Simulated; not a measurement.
# The cost of calculations on VSF3

VSF3 has 5 atoms, and is taken here with a charge of −1 and with spin multiplicity 2. A run at the PBE0-D4/def2-TZVPD level (214 basis functions) needed 20 s, on 4 threads of an Arm Neoverse V1, building on an earlier run. Every run below took under a minute.

Neighbour distances: V–S 2.00 Å, V–F 1.70 Å. Single points, run with an electronic-structure code. Settings: def2-TZVPD (214 functions); unrestricted; no search from other starts; started from an earlier run. Each one ran with 4 threads of an Arm Neoverse V1.
- PBE-D4: 11 s; energy −1641.51174 hartree
- r²SCAN-D4: 25 s; energy −1642.00346 hartree
- PBE0-D4: 20 s; energy −1641.52237 hartree

No ratio to PBE-D4 is drawn for r²SCAN-D4 or PBE0-D4, because of a start from an earlier run. The highest filled level lies above zero in at least one run, where the extra charge is then held only by the finite basis.

The PBE0-D4 run was launched with `dft run in.yaml --threads 4 --pin off --events-out ev --progress --plain --max-ram 3916MiB`.

Each time is the wall time of a single run on a host shared with other jobs, which makes it rough. The times of the program are those of a development build of December 2026. Results belong to these settings; their convergence is not shown here.
